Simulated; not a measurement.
# CH6B2Si at 6 levels of theory: results, times and hardware

CH6B2Si has 10 atoms, and is taken here as neutral and with spin multiplicity 1. A run at the CCSD(T)/def2-TZVPP level (219 basis functions) needed 23 s, on 2 threads of an AMD EPYC 9R45 (Zen 5). Every run below took under a minute.

Neighbour distances include: B–Si 2.00 Å, B–C 1.45 to 1.59 Å, B–B 1.56 Å, Si–H 1.49 Å. Single points, computed with an electronic-structure code. Settings: def2-TZVPP (219 functions). Each run used 2 threads of an AMD EPYC 9R45 (Zen 5).

| Method | Energy (hartree) | Correlation energy (hartree) | HOMO–LUMO gap (eV) | Wall time | Notes |
| --- | --- | --- | --- | --- | --- |
| PBE-D4 | −380.56326 | – | – | 0.85 s |  |
| r²SCAN-D4 | −380.76697 | – | – | 1.6 s |  |
| B3LYP-D4 | −380.89804 | – | – | 1.3 s |  |
| PBE0-D4 | −380.61155 | – | 6.14 | 1.4 s |  |
| ωB97M-V | −380.77181 | – | – | 3.7 s |  |
| CCSD(T) | −380.16879 | −0.57248 | – | 23 s | 8 frozen orbitals |

At the same numerical settings on the same kind of machine, ωB97M-V took about 2.3 times as long as r²SCAN-D4, and CCSD(T) about 14 times.

The CCSD(T) run was launched with `dft run in.yaml --threads 2 --pin off --events-out ev --progress --plain --max-ram 4352MiB`.

Times are wall-clock times, each measured once on a shared host, where other jobs can slow it. The program was a development build of December 2026, and later builds may differ in speed. Unless noted, its times include a search for a lower state from other starts. Results belong to these settings; their convergence is not shown here.
